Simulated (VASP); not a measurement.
CeTe: results and run times by method

The system is a crystal of composition CeTe. A run at the r²SCAN level (2 atoms, 8×8×8 k mesh) finished in 12 min in VASP, with 1 MPI rank on an Intel Xeon.

Cell: 2 atoms, space group F-43m, edges of 5.121 Å, angles of 60°, 47.47 Å³ per atom. Single points with populations and fields on a grid, run with VASP 6.6.1. Settings: spin-polarised. Each run used 1 MPI rank on an Intel Xeon.

Method  Basis                 k mesh  Gap (eV)  Pressure (GPa)  Net moment (μB)  Wall time
PBE     PAW (Ce, Te), 500 eV  6×6×6   none      −0.5            1.99             97 s
r²SCAN  PAW (Ce, Te), 800 eV  8×8×8   none      −0.2            1.99             12 min

No ratio is drawn from the two times, since the runs differ in settings. The time of r²SCAN includes a first step with PBE, which took 3.6 min.

Each step of the r²SCAN run was launched with:
    mpirun -np 1 vasp_std > vasp.out

Each time is the wall time of a single run on a host shared with other jobs, which makes it rough. Some runs may not have reached the lowest state. Results belong to these settings; their convergence is not shown here.
